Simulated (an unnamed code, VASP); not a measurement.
# Timings for KF2: r²SCAN

The system is a crystal of composition KF2. A relaxation of cell and atoms at the r²SCAN level (3 atoms, 12×12×12 k mesh) finished in 43 s in the unnamed code, on 1 thread of an Intel Xeon 6975P-C (Granite Rapids).

Starting cell: 3 atoms, space group Fm-3m, edges of 4.072 Å, angles of 60°, 15.92 Å³ per atom. Relaxation of cell and atoms, run with the unnamed code. Further output: populations. Settings: plane waves to 500 eV with PAW; a 12×12×12 k mesh; spin-polarised. r²SCAN took 43 s on 1 thread of an Intel Xeon 6975P-C (Granite Rapids). Result: relaxed volume 19.28 Å³/atom, no gap, net moment 1.00 μB.

Another cell: 3 atoms, space group Fm-3m, edges of 4.466 Å, angles of 60°, 20.99 Å³ per atom. Single point with fields on a grid, run with VASP 6.6.1. Settings: plane waves to 600 eV with PAW (F, K_sv); a 10×10×10 k mesh; no spin polarisation; PBE. Result: no gap, pressure −0.1 GPa.

A busy host probably lengthened the run of PBE.

The r²SCAN run was launched with `dft run input.yaml --threads 1 --pin off --max-ram 2560MiB --backend cpu --events-out ev --progress --plain --runs-dir out`.

Each time is the wall time of a single run on a shared host, where other jobs can slow it. The unnamed code was a development build of December 2026, and later builds may differ in speed. With spin, its times can include a search for a lower state. Some runs may not have reached the lowest state. The results hold for the settings shown, and need not be converged.
